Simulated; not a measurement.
# Timings for C7H6BN: r²SCAN, CCSD(T) and more

C7H6BN (SMILES C=CC1=CB(C#N)C=C1) has 15 atoms, and is taken here as neutral and with spin multiplicity 1. A run at the CCSD(T)/def2-SVP level (156 basis functions) finished in 4.1 min, on 2 threads of an AMD EPYC (Zen 3).

Neighbour distances: C–N 1.16 Å, C–C 1.35 to 1.53 Å, B–C 1.54 to 1.58 Å, C–H 1.09 to 1.10 Å. Single points, run with an electronic-structure code. Each run used 2 threads of an AMD EPYC (Zen 3).
- MP2 (def2-TZVPP, 363 functions; 9 frozen orbitals): 71 s; energy −349.13319 hartree, correlation energy −1.35795 hartree
- CCSD(T) (def2-SVP, 156 functions; 9 frozen orbitals): 4.1 min; energy −348.62223 hartree, correlation energy −1.23334 hartree

No cost ratio is given, since the runs differ in settings.

Another geometry was used too. Neighbour distances: C–N 1.15 Å, C–C 1.33 to 1.50 Å, B–C 1.51 to 1.58 Å, C–H 1.08 Å. Single point, run with an electronic-structure code. Settings: def2-SVP (156 functions); no search from other starts. r²SCAN-D4 took 10 s on 2 threads of an AMD EPYC (Zen 3). Result: energy −349.41451 hartree, HOMO–LUMO gap 1.63 eV.

The CCSD(T)/def2-SVP run was launched with `dft run input.yaml --threads 2 --pin off --max-ram 5220MiB --events-out events.jsonl --progress --plain --runs-dir runs`.

Times are wall-clock times, each measured once on a host shared with other jobs, which makes it rough. The program was a development build of December 2026, and later builds may differ in speed. Unless noted, its times include a search for a lower state from other starts. The results hold for the settings shown, and need not be converged.
